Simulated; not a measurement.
Si3H6 at 3 levels of theory: results, times and hardware

Si3H6 has 9 atoms, and is taken here as neutral and with spin multiplicity 3, which need not be its ground state. A run at the PBE0-D4/def2-TZVPD level (183 basis functions) needed 4.5 s, on 4 threads of an Arm Neoverse V1. Every run below took under ten seconds.

Neighbour distances: Si–Si 2.32 to 2.34 Å, Si–H 1.50 to 1.52 Å. Single points, computed with an electronic-structure code. Settings: def2-TZVPD (183 functions); unrestricted; no search from other starts. Each run used 4 threads of an Arm Neoverse V1.

Method     Energy (hartree)  Wall time  Notes
PBE-D4     −871.53726        2.9 s      started from an earlier run
r²SCAN-D4  −871.90928        7.5 s      started from an earlier run
PBE0-D4    −871.62558        4.5 s

No ratio to PBE-D4 is drawn for r²SCAN-D4 or PBE0-D4, because of different settings or a start from an earlier run.

The PBE0-D4 run was launched with:
    dft run in.yaml --threads 4 --pin off --events-out ev --progress --plain --max-ram 3916MiB

Times are wall-clock times, each measured once on a host shared with other jobs, which makes it rough. The times of the program are those of a development build of December 2026. Results belong to these settings; their convergence is not shown here.
